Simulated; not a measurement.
# In3Ga13N16: results and run times by method

The system is a periodic cell of composition In3Ga13N16. A run at the HSE06 level (64 atoms, 1×1×1 k mesh) took 12 s, on one NVIDIA GB200 GPU and 8 threads of an Arm Neoverse V2. Every run below took under a minute.

Cell: 64 atoms, space group P1, edges of 9.177 Å, angles of 90°, 12.07 Å³ per atom. Single point with forces, populations and analysis of states, run with an electronic-structure code. Settings: plane waves to 420 eV with PAW; a 1×1×1 k mesh; no spin polarisation. HSE06 took 12 s on one NVIDIA GB200 GPU and 8 threads of an Arm Neoverse V2. Result: gap 2.35 eV, largest force 0.153 eV/Å.

Starting cell: 64 atoms, space group P1, edges of 9.182 Å, angles of 90°, 12.10 Å³ per atom. Relaxation of the atoms and part of the cell, run with an electronic-structure code. Further output: populations. Settings: plane waves to 420 eV with PAW; a 1×1×1 shifted k mesh; no spin polarisation; symmetry off. PBEsol took 4.1 s on one NVIDIA GB200 GPU and 8 threads of an Arm Neoverse V2. Result: relaxed volume 12.07 Å³/atom, gap 2.41 eV.

The HSE06 run was launched with `dft run in.yaml --threads 8 --pin off --max-ram 118750MiB --runs-dir r --events-out ev --progress --plain --backend cuda --devices 0, --max-vram 170GiB`.

Each time is the wall time of a single run on a shared host, where other jobs can slow it. Other jobs may have used the GPU too. The program was a development build of December 2026, and later builds may differ in speed. Gaps are read on the k mesh, which can miss the band edges. Results belong to these settings; their convergence is not shown here.
